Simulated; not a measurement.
# The cost of calculations on C4H3B

C4H3B has 8 atoms, and is taken here as neutral and with spin multiplicity 1. A run at the CCSD(T)/def2-TZVPP level (197 basis functions) needed 87 s, on 2 threads of an Arm Neoverse V1. Every run below took under five minutes.

Neighbour distances: C–C 1.28 to 1.30 Å, B–C 1.54 Å, C–H 1.09 Å, B–H 1.19 Å. Single points, computed with an electronic-structure code. Settings: def2-TZVPP (197 functions). Each one ran with 2 threads of an Arm Neoverse V1.
- PBE-D4: 2.6 s; energy −178.68982 hartree
- r²SCAN-D4: 6.0 s; energy −178.81726 hartree
- B3LYP-D4: 3.1 s; energy −178.95128 hartree
- PBE0-D4: 5.5 s; energy −178.69585 hartree, HOMO–LUMO gap 4.31 eV
- ωB97M-V: 16 s; energy −178.85095 hartree
- CCSD(T) (5 frozen orbitals): 87 s; energy −178.50724 hartree, correlation energy −0.74493 hartree

At the same numerical settings on the same kind of machine, r²SCAN-D4 took about 2.3 times as long as PBE-D4, ωB97M-V about 6.1 times and CCSD(T) about 33 times.

The CCSD(T) run was launched with `dft run in.yaml --threads 2 --pin off --events-out ev --progress --plain --max-ram 4352MiB`.

Each time is the wall time of a single run on a host shared with other jobs, which makes it rough. The times of the program are those of a development build of December 2026. Unless noted, its times include a search for a lower state from other starts. The results hold for the settings shown, and need not be converged.
